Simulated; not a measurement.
# Timings for ScSiH3OF2: r²SCAN, PBE0 and more

ScSiH3OF2 has 8 atoms, and is taken here as neutral and with spin multiplicity 1. A geometry optimisation at the PBE0-D4/def2-TZVP level (193 basis functions) needed 23 s, on 4 threads of an Arm Neoverse V2. Every run below took under a minute.

Neighbour distances include: Sc–Si 3.46 Å, Sc–F 1.77 Å, Sc–O 1.83 Å, Si–O 1.62 Å. Single points, run with an electronic-structure code. Hardware for each run: 2 threads of an Arm Neoverse V1.
- r²SCAN-D4 (def2-SVP, 106 functions; no search from other starts): 2.3 s; energy −1326.60225 hartree, HOMO–LUMO gap 5.15 eV
- HF (STO-3G, 45 functions): 0.31 s; energy −1309.76640 hartree

No ratio is drawn from the two times, since the runs differ in settings.

Neighbour distances at the start include: Sc–Si 3.46 Å, Sc–F 1.77 Å, Sc–O 1.83 Å, Si–O 1.62 Å. Geometry optimisation, run with an electronic-structure code. Settings: def2-TZVP (193 functions). PBE0-D4 took 23 s on 4 threads of an Arm Neoverse V2. Result: energy −1326.74324 hartree, dipole 0.91 D.

The PBE0-D4/def2-TZVP run was launched with `dft run in.yaml --threads 4 --pin off --events-out ev --progress --plain --max-ram 10444MiB`.

Each time is the wall time of a single run on a host shared with other jobs, which makes it rough. The program was a development build of December 2026, and later builds may differ in speed. Unless noted, its times include a search for a lower state from other starts. The results hold for the settings shown, and need not be converged.
